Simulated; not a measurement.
# CH4OSn: results and run times by method

CH4OSn has 7 atoms, and is taken here with a charge of +1 and with spin multiplicity 2. A run at the r²SCAN-D4/def2-SVP level (74 basis functions) finished in 3.3 s, on 1 thread of an Arm Neoverse V2. Every run below took under ten seconds.

Neighbour distances: Sn–O 2.10 Å, C–O 1.40 Å, C–H 1.10 Å. No bond of normal length joins CH3OSn and H, which come within 2.32 Å. Single points, computed with an electronic-structure code. Settings: unrestricted. Each one ran with 1 thread of an Arm Neoverse V2.

| Method | Basis | Energy (hartree) | Wall time | Notes |
| --- | --- | --- | --- | --- |
| r²SCAN-D4 | def2-SVP (74 functions) | −329.59414 | 3.3 s | no search from other starts; core potential |
| HF | STO-3G (41 functions) | −6076.56896 | 8.7 s |  |

No ratio is drawn from the two times, since the runs differ in settings. ⟨S²⟩ of the unrestricted determinant reaches 1.65, against 0.75 for a pure spin state.

The r²SCAN-D4/def2-SVP run was launched with `dft run input.yaml --threads 1 --pin off --max-ram 2610MiB --events-out events.jsonl --progress --plain --runs-dir runs`.

Times are wall-clock times, each measured once on a shared host, where other jobs can slow it. The times of the program are those of a development build of December 2026. Unless noted, its times include a search for a lower state from other starts. Results belong to these settings; their convergence is not shown here.
